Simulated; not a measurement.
How long does CCSD(T) take for C4H5BClN?

C4H5BClN (SMILES NB1C=CC=C1Cl) has 12 atoms, and is taken here as neutral and with spin multiplicity 1. A run at the CCSD(T)/def2-SVP level (127 basis functions) took 23 s, on 2 threads of an Intel Xeon Platinum 8259CL (Cascade Lake). Every run below took under a minute.

Neighbour distances include: C–Cl 1.72 Å, C–C 1.34 to 1.49 Å, B–N 1.38 Å, B–C 1.58 to 1.59 Å. Single points, run with an electronic-structure code. Each run used 2 threads of an Intel Xeon Platinum 8259CL (Cascade Lake).

Method   Basis                       Energy (hartree)  Correlation energy (hartree)  Wall time  Notes
MP2      def2-TZVPP (298 functions)  −694.24377        −1.11560                      15 s       11 frozen orbitals
CCSD(T)  def2-SVP (127 functions)    −693.69548        −0.98587                      23 s       11 frozen orbitals

No ratio is drawn from the two times, since the runs differ in settings.

Another geometry was used too. Neighbour distances include: C–Cl 1.72 Å, C–C 1.34 to 1.47 Å, B–N 1.37 Å, B–C 1.57 to 1.59 Å. Single point, run with an electronic-structure code. Settings: def2-SVP (127 functions); no search from other starts. r²SCAN-D4 took 2.9 s on 2 threads of an Intel Xeon Platinum 8259CL (Cascade Lake). Result: energy −694.76194 hartree, HOMO–LUMO gap 2.44 eV.

The CCSD(T)/def2-SVP run was launched with:
    dft run input.yaml --threads 2 --pin off --max-ram 5220MiB --events-out events.jsonl --progress --plain --runs-dir runs

Times are wall-clock times, each measured once on a host shared with other jobs, which makes it rough. The times of the program are those of a development build of December 2026. Unless noted, its times include a search for a lower state from other starts. The results hold for the settings shown, and need not be converged.
